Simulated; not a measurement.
# C2H7BOS: results and run times by method

C2H7BOS (SMILES CBC(O)S) has 12 atoms, and is taken here as neutral and with spin multiplicity 1. A geometry optimisation at the r²SCAN/6-31G* level (93 basis functions) finished in 80 s, on 2 threads of an Arm Neoverse V1. Every run below took under five minutes.

Neighbour distances at the start include: C–S 1.84 Å, C–O 1.39 Å, B–C 1.54 to 1.57 Å, S–H 1.37 Å. Geometry optimisations, computed with an electronic-structure code.

| Method | Basis | Energy (hartree) | Dipole (D) | Wall time | Hardware |
| --- | --- | --- | --- | --- | --- |
| PBE-D4 | def2-SVP (109 functions) | −578.02970 | 0.85 | 41 s | 4 threads, AMD EPYC 7R43 (Zen 3) |
| r²SCAN | 6-31G* (93 functions) | −578.51960 | 0.83 | 80 s | 2 threads, Arm Neoverse V1 |

No ratio is drawn from the two times, since the runs differ in hardware and settings.

The r²SCAN/6-31G* run was launched with `dft run input.yaml --threads 2 --pin off --max-ram 3072MiB --backend cpu --events-out ev --progress --plain --runs-dir out`.

Each time is the wall time of a single run on a host shared with other jobs, which makes it rough. The program was a development build of December 2026, and later builds may differ in speed. Unless noted, its times include a search for a lower state from other starts. The results hold for the settings shown, and need not be converged.
